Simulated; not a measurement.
Timings for C6H5NO: HF and r²SCAN

C6H5NO (SMILES N#CC1C=CC(O)=C1) has 13 atoms, and is taken here as neutral and with spin multiplicity 1. A run at the r²SCAN-D4/def2-SVP level (137 basis functions) finished in 2.5 s, on 2 threads of an Intel Xeon at 2.7 GHz.

Neighbour distances include: C–O 1.35 Å, C–N 1.14 Å, C–C 1.34 to 1.51 Å, O–H 0.96 Å. Single points, run with an electronic-structure code. Each run used 2 threads of an Intel Xeon at 2.7 GHz.

Method     Basis                     Energy (hartree)  HOMO–LUMO gap (eV)  Wall time  Notes
r²SCAN-D4  def2-SVP (137 functions)  −361.08709        3.89                2.5 s      no search from other starts
HF         STO-3G (45 functions)     −354.83570        –                   0.49 s

No ratio is drawn from the two times, since the runs differ in settings.

The r²SCAN-D4/def2-SVP run was launched with:
    dft run input.yaml --threads 2 --pin off --max-ram 5220MiB --events-out events.jsonl --progress --plain --runs-dir runs

Each time is the wall time of a single run on a host shared with other jobs, which makes it rough. The times of the program are those of a development build of December 2026. Unless noted, its times include a search for a lower state from other starts. Results belong to these settings; their convergence is not shown here.
